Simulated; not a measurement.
# How long does CCSD(T) take for C3H9NOSi2?

C3H9NOSi2 (SMILES C#C[SiH](NC)O[SiH3]) has 16 atoms, and is taken here as neutral and with spin multiplicity 1. A run at the CCSD(T)/def2-SVP level (151 basis functions) finished in 29 s, on 4 threads of an Arm Neoverse V1. Every run below took under a minute.

Neighbour distances include: Si–O 1.68 Å, Si–N 1.72 Å, Si–C 1.84 Å, C–N 1.45 Å. Single points, run with an electronic-structure code. Each one ran with 4 threads of an Arm Neoverse V1.

| Method | Basis | Energy (hartree) | Correlation energy (hartree) | Wall time | Notes |
| --- | --- | --- | --- | --- | --- |
| MP2 | def2-TZVPP (365 functions) | −827.38056 | −1.16784 | 11 s | 15 frozen orbitals |
| CCSD(T) | def2-SVP (151 functions) | −826.74489 | −1.03860 | 29 s | 15 frozen orbitals |

No ratio is drawn from the two times, since the runs differ in settings.

Another geometry was used too. Neighbour distances include: Si–O 1.61 to 1.62 Å, Si–N 1.72 Å, Si–C 1.86 Å, C–N 1.44 Å. Single point, run with an electronic-structure code. Settings: def2-SVP (151 functions); no search from other starts. r²SCAN-D4 took 2.1 s on 4 threads of an Arm Neoverse V1. Result: energy −828.16016 hartree.

The CCSD(T)/def2-SVP run was launched with `dft run input.yaml --threads 4 --pin off --max-ram 7830MiB --events-out events.jsonl --progress --plain --runs-dir runs`.

Times are wall-clock times, each measured once on a host shared with other jobs, which makes it rough. The times of the program are those of a development build of December 2026. Unless noted, its times include a search for a lower state from other starts. Results belong to these settings; their convergence is not shown here.
